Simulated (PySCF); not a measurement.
# What BP86 and PBE0 cost for C7H4F2

C7H4F2 (SMILES Fc1cc(F)c2c(c1)C2) has 13 atoms, and is taken here as neutral and with spin multiplicity 1. An NMR calculation at the PBE0/pcSseg-1 level (173 basis functions) finished in 21 s in PySCF, on 1 thread of an Arm Neoverse V1. Every run below took under a minute.

Neighbour distances: C–F 1.35 Å, C–C 1.35 to 1.49 Å, C–H 1.08 Å. NMR calculations with field gradients, run with PySCF 2.14.0 (with in-house routines). Settings: density fitting. Each one ran with 1 thread of an Arm Neoverse V1.

| Method | Basis | Mean C shielding (ppm) | Mean H shielding (ppm) | HOMO–LUMO gap (eV) | Wall time | Notes |
| --- | --- | --- | --- | --- | --- | --- |
| BP86 | pcSseg-1 (173 functions) | 65.6 | 26.54 | 4.58 | 38 s | also a triplet excitation and fields on a grid |
| PBE0 | pcSseg-1 (173 functions) | 68.8 | 26.42 | 6.53 | 21 s |  |
| ωB97X | cc-pVDZ (146 functions) | 88.2 | 26.83 | 10.79 | 23 s |  |

No ratio to BP86/pcSseg-1 is drawn for PBE0/pcSseg-1 or ωB97X/cc-pVDZ, since the runs differ in settings.

Each time is the wall time of a single run on a shared host, where other jobs can slow it. The results hold for the settings shown, and need not be converged.
